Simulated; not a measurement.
# How long does PBE0 take for C4H14N2Sn?

C4H14N2Sn has 21 atoms, and is taken here as neutral and with spin multiplicity 3, which need not be its ground state. A run at the PBE0-D4/def2-TZVP level (320 basis functions) needed 4.6 s, on one NVIDIA H100 GPU and 2 threads of an AMD EPYC 7R13 (Zen 3). Every run below took under ten seconds.

Neighbour distances include: Sn–N 2.06 Å, C–N 1.46 Å, C–C 1.53 Å, Sn–H 1.74 Å. Single points, computed with an electronic-structure code. Settings: def2-TZVP (320 functions); unrestricted; no search from other starts; core potential. Each run used one NVIDIA H100 GPU and 2 threads of an AMD EPYC 7R13 (Zen 3).
- PBE-D4 (started from an earlier run): 5.5 s; energy −484.22707 hartree
- r²SCAN-D4 (started from an earlier run): 5.0 s; energy −484.49135 hartree
- PBE0-D4: 4.6 s; energy −484.25587 hartree

No ratio to PBE-D4 is drawn for r²SCAN-D4 or PBE0-D4, because of different settings or a start from an earlier run.

The PBE0-D4 run was launched with `dft run in.yaml --threads 2 --pin off --events-out ev --progress --plain --max-ram 31744MiB --backend cuda --devices 0, --max-vram 18GiB`.

Each time is the wall time of a single run on a host shared with other jobs, which makes it rough. Other jobs may have used the GPU too. The times of the program are those of a development build of December 2026. The results hold for the settings shown, and need not be converged.
